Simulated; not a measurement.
# What LDA and B3LYP cost for AsH2S

AsH2S (SMILES [S-][AsH2]) has 4 atoms, and is taken here with a charge of −1 and with spin multiplicity 1. A geometry optimisation at the B3LYP-D4/def2-TZVPD level (118 basis functions) took 10 s, on 1 thread of an Intel Xeon 6975P-C (Granite Rapids). Every run below took under a minute.

Neighbour distances at the start: As–S 2.21 Å, As–H 1.58 Å. Geometry optimisations, computed with an electronic-structure code. Settings: def2-TZVPD (118 functions).

| Method | Energy (hartree) | Wall time | Hardware |
| --- | --- | --- | --- |
| LDA | −2630.66417 | 17 s | 1 thread, Arm Neoverse N1 |
| B3LYP-D4 | −2635.40696 | 10 s | 1 thread, Intel Xeon 6975P-C (Granite Rapids) |

No cost ratio is given, since the runs differ in hardware.

The B3LYP-D4 run was launched with `dft run input.yaml --threads 1 --pin off --max-ram 2560MiB --backend cpu --events-out ev --progress --plain --runs-dir out`.

Times are wall-clock times, each measured once on a host shared with other jobs, which makes it rough. The times of the program are those of a development build of December 2026. Unless noted, its times include a search for a lower state from other starts. Results belong to these settings; their convergence is not shown here.
